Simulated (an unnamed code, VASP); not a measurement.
# How long does HSE06 take for Pt3Cu?

The system is a crystal of composition Pt3Cu. A run at the HSE06 level (4 atoms, 3×3×3 k mesh) finished in 28 min in VASP, with 1 MPI rank on an Intel Xeon.

Starting cell: 4 atoms, space group Pm-3m, edges of 3.811 Å, angles of 90°, 13.83 Å³ per atom. Relaxation of cell and atoms, computed with the unnamed code. Further output: DOS, Bader charges, populations and fields on a grid. Settings: plane waves to 420 eV with PAW; a 9×9×9 k mesh; no spin polarisation; started from an earlier run. PBE result: relaxed volume 14.80 Å³/atom, no gap.

Another cell: 4 atoms, space group Pm-3m, edges of 3.750 Å, angles of 90°, 13.19 Å³ per atom. Single point with populations, computed with VASP 6.6.1. Settings: plane waves to 520 eV with PAW (Cu, Pt); a 3×3×3 k mesh; spin-polarised. HSE06 took 28 min with 1 MPI rank on an Intel Xeon. Result: no gap, pressure 24.4 GPa.

The time of HSE06 includes a first step with PBE, which took 22 s.

Each step of the HSE06 run was launched with `mpirun -np 1 vasp_std > vasp.out`.

Times are wall-clock times, each measured once on a host shared with other jobs, which makes it rough. The 3×3×3 mesh is coarse, and a denser one would cost more. The results hold for the settings shown, and need not be converged.
